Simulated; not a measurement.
# What r²SCAN and CCSD(T) cost for COS

COS (SMILES [C]#S[O-]) has 3 atoms, and is taken here with a charge of −1 and with spin multiplicity 2. A run at the CCSD(T)/def2-SVPD level (70 basis functions) needed 3.6 s, on 1 thread of an Intel Xeon 6975P-C (Granite Rapids). Every run below took under ten seconds.

Neighbour distances: S–O 1.56 Å, C–S 1.61 Å. Single points, computed with an electronic-structure code. Settings: unrestricted. Each one ran with 1 thread of an Intel Xeon 6975P-C (Granite Rapids).

| Method | Basis | Energy (hartree) | Correlation energy (hartree) | Wall time | Notes |
| --- | --- | --- | --- | --- | --- |
| PBE0 | def2-TZVPD (123 functions) | −511.22750 | – | 2.4 s | also forces |
| MP2 | def2-TZVPPD (128 functions) | −510.75673 | −0.54581 | 4.2 s | 7 frozen orbitals |
| CCSD(T) | def2-SVPD (70 functions) | −510.42115 | −0.49345 | 3.6 s | 7 frozen orbitals |

No ratio to PBE0/def2-TZVPD is drawn for MP2/def2-TZVPPD or CCSD(T)/def2-SVPD, since the runs differ in settings. ⟨S²⟩ of the unrestricted determinant reaches 0.94, against 0.75 for a pure spin state.

Another geometry was used too. Neighbour distances: S–O 1.55 Å, C–S 1.63 Å. Single point, run with an electronic-structure code. Settings: def2-SVPD (70 functions); unrestricted; no search from other starts. r²SCAN-D4 took 1.1 s on 1 thread of an Intel Xeon 6975P-C (Granite Rapids). Result: energy −511.13579 hartree.

The CCSD(T)/def2-SVPD run was launched with `dft run input.yaml --threads 1 --pin off --max-ram 2610MiB --events-out events.jsonl --progress --plain --runs-dir runs`.

Each time is the wall time of a single run on a host shared with other jobs, which makes it rough. The times of the program are those of a development build of December 2026. Unless noted, its times include a search for a lower state from other starts. Results belong to these settings; their convergence is not shown here.
